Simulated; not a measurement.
# How long does PBE0 take for HfH4S2O2?

HfH4S2O2 has 9 atoms, and is taken here with a charge of −1 and with spin multiplicity 2. A run at the PBE0/def2-TZVPD level (251 basis functions) took 9.9 s, on 2 threads of an Intel Xeon 6975P-C (Granite Rapids).

Neighbour distances: Hf–S 2.46 Å, Hf–O 1.90 Å, S–H 1.35 Å, O–H 0.95 Å. Single point, computed with an electronic-structure code. Settings: def2-SVPD (167 functions); restricted open-shell; core potential. ωB97X took 3.1 min on 4 threads of an Arm Neoverse N1. Result: energy −997.09283 hartree.

Another geometry was used too. Neighbour distances: Hf–S 2.46 Å, Hf–O 1.91 Å, S–H 1.35 Å, O–H 0.96 Å. Single point, run with an electronic-structure code. Settings: def2-TZVPD (251 functions); unrestricted; no search from other starts; core potential. PBE0 took 9.9 s on 2 threads of an Intel Xeon 6975P-C (Granite Rapids). Result: energy −997.13390 hartree.

The PBE0/def2-TZVPD run was launched with `dft run input.yaml --threads 2 --pin off --max-ram 5220MiB --events-out events.jsonl --progress --plain --runs-dir runs`.

Each time is the wall time of a single run on a shared host, where other jobs can slow it. The times of the program are those of a development build of December 2026. Unless noted, its times include a search for a lower state from other starts. The results hold for the settings shown, and need not be converged.
